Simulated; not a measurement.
# What PBEsol and r²SCAN cost for HgF

The system is a periodic cell of composition HgF. A relaxation of cell and atoms at the r²SCAN+rVV10 level (4 atoms, 6×6×6 k mesh) needed 80 s, on 2 threads of an Arm Neoverse V2. Every run below took under five minutes.

Starting cell: 4 atoms, edges of 6.029, 6.029 and 3.689 Å, angles of 107.8°, 107.8° and 35.4°, 18.41 Å³ per atom. Relaxation of cell and atoms, run with an electronic-structure code. Settings: plane waves to 500 eV with PAW; a 6×6×6 k mesh; no spin polarisation. r²SCAN+rVV10 took 80 s on 2 threads of an Arm Neoverse V2. Result: relaxed volume 17.78 Å³/atom, gap 1.56 eV.

Starting cell: 8 atoms, space group P1, edges of 6.053, 6.028 and 7.433 Å, angles of 106.8°, 108.1° and 35.4°, 18.61 Å³ per atom. Relaxation of cell and atoms, run with an electronic-structure code. Settings: plane waves to 420 eV with PAW; a 6×6×4 k mesh; no spin polarisation. PBEsol took 3.2 min on 2 threads of an Arm Neoverse V2. Result: relaxed volume 18.41 Å³/atom, gap 1.70 eV.

The r²SCAN+rVV10 run was launched with `dft run input.yaml --threads 2 --pin off --max-ram 2211MiB --backend cpu --events-out ev --progress --plain --runs-dir out`.

Each time is the wall time of a single run on a host shared with other jobs, which makes it rough. The program was a development build of December 2026, and later builds may differ in speed. Gaps are read on the k mesh, which can miss the band edges. Results belong to these settings; their convergence is not shown here.
